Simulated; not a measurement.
# CH7BClNS at 2 levels of theory: results, times and hardware

CH7BClNS has 12 atoms, and is taken here as neutral and with spin multiplicity 1. A geometry optimisation at the r²SCANh/def2-SVP level (113 basis functions) needed 77 s, on 4 threads of an Arm Neoverse V1. Every run below took under five minutes.

Neighbour distances at the start include: B–Cl 1.84 Å, B–N 1.39 Å, B–C 1.56 Å, S–H 1.35 to 1.38 Å. No bond of normal length joins CH5BClN and H2S, which come within 2.57 Å. Geometry optimisation, run with an electronic-structure code. Settings: def2-SVP (113 functions). r²SCANh took 77 s on 4 threads of an Arm Neoverse V1. Result: energy −979.92147 hartree, dipole 3.00 D.

Neighbour distances at the start include: B–Cl 1.78 Å, B–N 1.48 Å, B–C 1.57 Å, S–H 1.35 to 1.38 Å. No bond of normal length joins CH5BClN and H2S, which come within 2.26 Å. Geometry optimisation, run with an electronic-structure code. Settings: def2-SVP (113 functions). r²SCAN took 34 s on 4 threads of an Arm Neoverse V1. Result: energy −979.92616 hartree, dipole 3.37 D.

The r²SCANh run was launched with `dft run input.yaml --threads 4 --pin off --max-ram 5120MiB --backend cpu --events-out ev --progress --plain --runs-dir out`.

Each time is the wall time of a single run on a host shared with other jobs, which makes it rough. The times of the program are those of a development build of December 2026. Unless noted, its times include a search for a lower state from other starts. The results hold for the settings shown, and need not be converged.
